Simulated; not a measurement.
The cost of calculations on C4H6O3

C4H6O3 (SMILES CC1OCC(=O)O1) has 13 atoms, and is taken here as neutral and with spin multiplicity 1. A run at the CCSD(T)/def2-SVP level (128 basis functions) needed 23 s, on 4 threads of an Arm Neoverse V1. Every run below took under a minute.

Neighbour distances: C–O 1.19 to 1.43 Å, C–C 1.50 to 1.53 Å, C–H 1.10 to 1.11 Å. Single points, run with an electronic-structure code. Each run used 4 threads of an Arm Neoverse V1.

Method   Basis                       Energy (hartree)  Correlation energy (hartree)  Wall time  Notes
MP2      def2-TZVPP (301 functions)  −381.05936        −1.34347                      7.2 s      7 frozen orbitals
CCSD(T)  def2-SVP (128 functions)    −380.42262        −1.15471                      23 s       7 frozen orbitals

No cost ratio is given, since the runs differ in settings.

Another geometry was used too. Neighbour distances: C–O 1.19 to 1.42 Å, C–C 1.53 Å, C–H 1.09 to 1.10 Å. Single point, computed with an electronic-structure code. Settings: def2-SVP (128 functions); no search from other starts. r²SCAN-D4 took 1.8 s on 4 threads of an Arm Neoverse V1. Result: energy −381.22259 hartree.

The CCSD(T)/def2-SVP run was launched with:
    dft run input.yaml --threads 4 --pin off --max-ram 8700MiB --events-out events.jsonl --progress --plain --runs-dir runs

Each time is the wall time of a single run on a host shared with other jobs, which makes it rough. The program was a development build of December 2026, and later builds may differ in speed. Unless noted, its times include a search for a lower state from other starts. Results belong to these settings; their convergence is not shown here.
